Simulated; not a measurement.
# How long does r²SCAN take for Fe15Co?

The system is a crystal of composition Fe15Co. A relaxation of cell and atoms at the r²SCAN level (16 atoms, 6×6×6 k mesh) took 2.0 min, on 4 threads of an Intel Xeon 6975P-C (Granite Rapids).

Starting cell: 16 atoms, space group Pm-3m, edges of 5.726 Å, angles of 90°, 11.73 Å³ per atom. Relaxations of cell and atoms, run with an electronic-structure code. Further output: populations. Settings: spin-polarised.
- PBE (plane waves to 420 eV with PAW; 6×6×6 mesh; also fields on a grid): 10 min on 4 threads of an Intel Xeon at 2.5 GHz (Skylake/Cascade Lake); relaxed volume 11.42 Å³/atom, no gap, net moment 35.68 μB
- PBEsol (plane waves to 420 eV with PAW; 4×4×4 mesh): 3.8 min on 4 threads of an Intel Xeon at 2.5 GHz (Skylake/Cascade Lake); relaxed volume 10.87 Å³/atom, no gap, net moment 33.99 μB
- r²SCAN (plane waves to 500 eV with PAW; 6×6×6 mesh): 2.0 min on 4 threads of an Intel Xeon 6975P-C (Granite Rapids); relaxed volume 11.73 Å³/atom, no gap, net moment 41.85 μB

No ratio to PBE is drawn for r²SCAN, since the runs differ in hardware and settings.

The r²SCAN run was launched with `dft run input.yaml --threads 4 --pin off --max-ram 10240MiB --backend cpu --events-out ev --progress --plain --runs-dir out`.

Each time is the wall time of a single run on a host shared with other jobs, which makes it rough. The times of the program are those of a development build of December 2026. With spin, its times can include a search for a lower state. Some runs may not have reached the lowest state. Results belong to these settings; their convergence is not shown here.
